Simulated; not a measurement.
# Timings for C5H7B: r²SCAN, CCSD(T) and more

C5H7B (SMILES CC1=CBC=C1) has 13 atoms, and is taken here as neutral and with spin multiplicity 1. A run at the CCSD(T)/def2-SVP level (119 basis functions) needed 7.2 s, on 2 threads of an Intel Xeon 6975P-C (Granite Rapids). Every run below took under ten seconds.

Neighbour distances: C–C 1.34 to 1.52 Å, B–C 1.57 to 1.59 Å, C–H 1.09 to 1.10 Å, B–H 1.21 Å. Single points, computed with an electronic-structure code. Each run used 2 threads of an Intel Xeon 6975P-C (Granite Rapids).
- MP2 (def2-TZVPP, 284 functions; 6 frozen orbitals): 6.3 s; energy −219.02009 hartree, correlation energy −0.89251 hartree
- CCSD(T) (def2-SVP, 119 functions; 6 frozen orbitals): 7.2 s; energy −218.71669 hartree, correlation energy −0.82527 hartree

No ratio is drawn from the two times, since the runs differ in settings.

Another geometry was used too. Neighbour distances: C–C 1.33 to 1.50 Å, B–C 1.56 to 1.58 Å, C–H 1.08 to 1.09 Å, B–H 1.17 Å. Single point, run with an electronic-structure code. Settings: def2-SVP (119 functions); no search from other starts. r²SCAN-D4 took 1.1 s on 2 threads of an Intel Xeon 6975P-C (Granite Rapids). Result: energy −219.23155 hartree, HOMO–LUMO gap 2.03 eV.

The CCSD(T)/def2-SVP run was launched with `dft run input.yaml --threads 2 --pin off --max-ram 5220MiB --events-out events.jsonl --progress --plain --runs-dir runs`.

Times are wall-clock times, each measured once on a shared host, where other jobs can slow it. The times of the program are those of a development build of December 2026. Unless noted, its times include a search for a lower state from other starts. Results belong to these settings; their convergence is not shown here.
